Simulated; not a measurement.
What HF and r²SCAN cost for NaB2GeH3

NaB2GeH3 has 7 atoms, and is taken here as neutral and with spin multiplicity 3, which need not be its ground state. A run at the r²SCAN-D4/def2-SVP level (90 basis functions) needed 5.4 s, on 2 threads of an Arm Neoverse V1. Every run below took under ten seconds.

Neighbour distances include: Na–Ge 2.84 Å, B–Ge 1.99 to 2.00 Å, Na–B 2.66 to 2.71 Å, B–B 1.53 Å. Single points, run with an electronic-structure code. Settings: unrestricted. Each run used 2 threads of an Arm Neoverse V1.

Method     Basis                    Energy (hartree)  Wall time  Notes
r²SCAN-D4  def2-SVP (90 functions)  −2290.19906       5.4 s      no search from other starts
HF         STO-3G (40 functions)    −2261.84321       1.8 s

No ratio is drawn from the two times, since the runs differ in settings.

The r²SCAN-D4/def2-SVP run was launched with:
    dft run input.yaml --threads 2 --pin off --max-ram 4350MiB --events-out events.jsonl --progress --plain --runs-dir runs

Each time is the wall time of a single run on a host shared with other jobs, which makes it rough. The program was a development build of December 2026, and later builds may differ in speed. Unless noted, its times include a search for a lower state from other starts. Results belong to these settings; their convergence is not shown here.
